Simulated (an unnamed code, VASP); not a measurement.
How long does PBE0 take for Si16C16H?

The system is a supercell of composition Si16C16H with a charge of +1 per cell. A run at the PBE0 level (33 atoms, 1×1×1 k mesh) took 1.8 min in VASP, with 1 MPI rank on an AMD EPYC (Zen 5).

Cell: 33 atoms, edges of 7.586 Å, angles of 109.5°, 10.18 Å³ per atom. Single points with forces, run with the unnamed code. Settings: a 1×1×1 shifted k mesh; no spin polarisation. Hardware for each run: one NVIDIA H100 GPU and 2 threads of an AMD EPYC 7R13 (Zen 3).

Method  Basis        Gap (eV)  Largest force (eV/Å)
LDA     PAW, 420 eV  3.42      0.180
PBE     PAW, 550 eV  3.48      0.030
r²SCAN  PAW, 500 eV  3.92      0.366

No ratio to PBE is drawn for r²SCAN, since the runs differ in settings.

Another structure of this composition: 33 atoms, edges of 6.188, 6.188 and 10.129 Å, angles of 90°, 90° and 120°, 10.18 Å³ per atom. Single points with forces and stress, run with VASP 6.6.1. Settings: plane waves to 520 eV with PAW (C, H, Si); a 1×1×1 k mesh; no spin polarisation.

Method  Largest force (eV/Å)  Wall time  Hardware                                         Notes
PBE     0.021                 32 s       1 MPI rank, Intel Xeon 6975P-C (Granite Rapids)
PBE0    0.141                 1.8 min    1 MPI rank, AMD EPYC (Zen 5)                     PRECFOCK = Fast

No ratio is drawn from the two times, since the runs differ in hardware. The time of PBE0 includes a first step with PBE, which took 37 s.

Each step of the PBE0 run was launched with:
    mpirun -np 1 vasp_gam > vasp.out

Each time is the wall time of a single run on a host shared with other jobs, which makes it rough. Gaps lie between the cell's highest filled and lowest empty level on the k mesh. The 1×1×1 mesh is coarse, and a denser one would cost more. The results hold for the settings shown, and need not be converged.
